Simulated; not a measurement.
What r²SCAN and PBE0 cost for C2H3NOSe

C2H3NOSe (SMILES N=C=C[Se]O) has 8 atoms, and is taken here as neutral and with spin multiplicity 3, which need not be its ground state. A run at the PBE0/def2-TZVPD level (235 basis functions) finished in 6.3 s, on 2 threads of an AMD EPYC 9R45 (Zen 5). Every run below took under ten seconds.

Neighbour distances include: Se–O 1.82 Å, C–Se 1.89 Å, C–N 1.21 Å, C–C 1.32 Å. Single point, run with an electronic-structure code. Settings: def2-TZVPD (235 functions); unrestricted. PBE0 took 6.3 s on 2 threads of an AMD EPYC 9R45 (Zen 5). Result: energy −2608.92847 hartree.

Another geometry was used too. Neighbour distances include: Se–O 1.82 Å, C–Se 1.91 Å, C–N 1.20 Å, C–C 1.30 Å. Single point, run with an electronic-structure code. Settings: def2-SVP (103 functions); unrestricted; no search from other starts. r²SCAN-D4 took 1.3 s on 2 threads of an AMD EPYC 9R45 (Zen 5). Result: energy −2608.77919 hartree.

The PBE0/def2-TZVPD run was launched with:
    dft run input.yaml --threads 2 --pin off --max-ram 4350MiB --events-out events.jsonl --progress --plain --runs-dir runs

Each time is the wall time of a single run on a shared host, where other jobs can slow it. The times of the program are those of a development build of December 2026. Unless noted, its times include a search for a lower state from other starts. Results belong to these settings; their convergence is not shown here.
